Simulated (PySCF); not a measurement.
# Timings for C5H10N2: ωB97X and PBE0

C5H10N2 (SMILES CN1C=CN(C)C1) has 17 atoms, and is taken here as neutral and with spin multiplicity 1. An NMR calculation at the PBE0/pcSseg-1 level (169 basis functions) needed 17 s in PySCF, on 1 thread of an Arm Neoverse V2. Every run below took under a minute.

Neighbour distances: C–N 1.41 to 1.45 Å, C–C 1.34 Å, C–H 1.09 to 1.13 Å. NMR calculation, computed with PySCF 2.14.0 (with in-house routines). Settings: pcSseg-1 (169 functions); density fitting. PBE0 took 17 s on 1 thread of an Arm Neoverse V2. Result: mean C shielding 102.7 ppm, mean H shielding 28.20 ppm, HOMO–LUMO gap 5.78 eV.

The geometry is the same as above. Single point, run with PySCF 2.14.0 (with in-house routines). Settings: def2-SVPD (220 functions); density fitting. ωB97X-D3(BJ) took 15 s on 1 thread of an Arm Neoverse V2. Result: energy −305.94858 hartree, HOMO–LUMO gap 9.31 eV, dipole 0.89 D.

Each time is the wall time of a single run on a host shared with other jobs, which makes it rough. Results belong to these settings; their convergence is not shown here.
